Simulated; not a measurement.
# What r²SCAN and PBE0 cost for CHAlFSi

CHAlFSi (SMILES [F][Al]1[CH]=[Si+]1) has 5 atoms, and is taken here with a charge of +1 and with spin multiplicity 1. A run at the PBE0/def2-TZVPD level (172 basis functions) finished in 4.8 s, on 1 thread of an Intel Xeon Platinum 8375C (Ice Lake). Every run below took under ten seconds.

Neighbour distances include: Al–Si 2.56 Å, Al–F 1.63 Å, Si–C 1.79 Å, Al–C 1.94 Å. Single points, computed with an electronic-structure code. Each one ran with 1 thread of an AMD EPYC (Zen 3).

| Method | Basis | Energy (hartree) | HOMO–LUMO gap (eV) | Wall time | Notes |
| --- | --- | --- | --- | --- | --- |
| r²SCAN-D4 | def2-SVP (69 functions) | −669.77679 | 2.26 | 3.9 s | no search from other starts |
| HF | STO-3G (29 functions) | −660.40380 | – | 0.63 s |  |

No ratio is drawn from the two times, since the runs differ in settings.

Another geometry was used too. Neighbour distances include: Al–Si 2.35 Å, Al–F 1.66 Å, Si–C 1.77 Å, Al–C 1.89 Å. Single point, computed with an electronic-structure code. Settings: def2-TZVPD (172 functions). PBE0 took 4.8 s on 1 thread of an Intel Xeon Platinum 8375C (Ice Lake). Result: energy −669.86270 hartree.

The PBE0/def2-TZVPD run was launched with `dft run input.yaml --threads 1 --pin off --max-ram 2610MiB --events-out events.jsonl --progress --plain --runs-dir runs`.

Times are wall-clock times, each measured once on a shared host, where other jobs can slow it. The program was a development build of December 2026, and later builds may differ in speed. Unless noted, its times include a search for a lower state from other starts. The results hold for the settings shown, and need not be converged.
